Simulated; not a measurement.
# CaCd3Se4 at 2 levels of theory: results, times and hardware

The system is a crystal of composition CaCd3Se4. A run at the r²SCAN level (8 atoms, 4×4×6 k mesh) finished in 27 s, on 2 threads of an Arm Neoverse V2. Every run below took under a minute.

Cell: 8 atoms, space group Cmmm, edges of 7.027, 7.027 and 4.086 Å, angles of 90°, 90° and 109.4°, 23.78 Å³ per atom. Single points with forces and stress, run with an electronic-structure code. Settings: a 4×4×6 k mesh; no spin polarisation. Hardware for each run: 2 threads of an Arm Neoverse V2.

| Method | Basis | Gap (eV) | Pressure (GPa) | Largest force (eV/Å) | Wall time | Notes |
| --- | --- | --- | --- | --- | --- | --- |
| PBE | PAW, 420 eV | none | 1.5 | 0.019 | 16 s | also bands on a path |
| r²SCAN | PAW, 500 eV | 0.03 | 0.0 | 0.004 | 27 s |  |

No cost ratio is given, since the runs differ in settings.

The r²SCAN run was launched with `dft run input.yaml --threads 2 --pin off --max-ram 3686MiB --backend cpu --events-out ev --progress --plain --runs-dir out`.

Times are wall-clock times, each measured once on a host shared with other jobs, which makes it rough. The program was a development build of December 2026, and later builds may differ in speed. Gaps are read on the k mesh, which can miss the band edges. The results hold for the settings shown, and need not be converged.
